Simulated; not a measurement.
# Timings for C4H7NSe: HF and r²SCAN

C4H7NSe (SMILES C[Se]C(C)C#N) has 13 atoms, and is taken here as neutral and with spin multiplicity 1. A run at the r²SCAN-D4/def2-SVP level (137 basis functions) finished in 1.9 s, on 4 threads of an Arm Neoverse V1. Every run below took under ten seconds.

Neighbour distances: C–Se 1.95 to 2.01 Å, C–N 1.14 Å, C–C 1.43 to 1.52 Å, C–H 1.09 to 1.10 Å. Single points, computed with an electronic-structure code. Hardware for each run: 4 threads of an Arm Neoverse V1.

| Method | Basis | Energy (hartree) | Wall time | Notes |
| --- | --- | --- | --- | --- |
| r²SCAN-D4 | def2-SVP (137 functions) | −2612.33725 | 1.9 s | no search from other starts |
| HF | STO-3G (50 functions) | −2580.98055 | 0.22 s |  |

No ratio is drawn from the two times, since the runs differ in settings.

The r²SCAN-D4/def2-SVP run was launched with `dft run input.yaml --threads 4 --pin off --max-ram 7830MiB --events-out events.jsonl --progress --plain --runs-dir runs`.

Times are wall-clock times, each measured once on a shared host, where other jobs can slow it. The times of the program are those of a development build of December 2026. Unless noted, its times include a search for a lower state from other starts. Results belong to these settings; their convergence is not shown here.
